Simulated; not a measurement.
# Zr6Ru7Al16: results and run times by method

The system is a periodic cell of composition Zr6Ru7Al16. A run at the r²SCAN level (29 atoms, 5×5×5 k mesh) needed 2.6 min, on 1 thread of an Arm Neoverse V1.

Cell: 29 atoms, space group Fm-3m, edges of 8.692 Å, angles of 60°, 16.01 Å³ per atom. Single points with forces and stress, computed with an electronic-structure code. Settings: no spin polarisation. Hardware for each run: 1 thread of an Arm Neoverse V1.

| Method | Basis | k mesh | Gap (eV) | Pressure (GPa) | Largest force (eV/Å) | Wall time | Notes |
| --- | --- | --- | --- | --- | --- | --- | --- |
| PBE | PAW, 420 eV | 4×4×4 | none | 2.2 | 0.163 | 35 s |  |
| r²SCAN | PAW, 500 eV | 5×5×5 | none | 0.0 | 0.016 | 2.6 min | also populations and field gradients |

No cost ratio is given, since the runs differ in settings.

The r²SCAN run was launched with `dft run input.yaml --threads 1 --pin off --max-ram 2560MiB --backend cpu --events-out ev --progress --plain --runs-dir out`.

Each time is the wall time of a single run on a shared host, where other jobs can slow it. The program was a development build of December 2026, and later builds may differ in speed. Results belong to these settings; their convergence is not shown here.
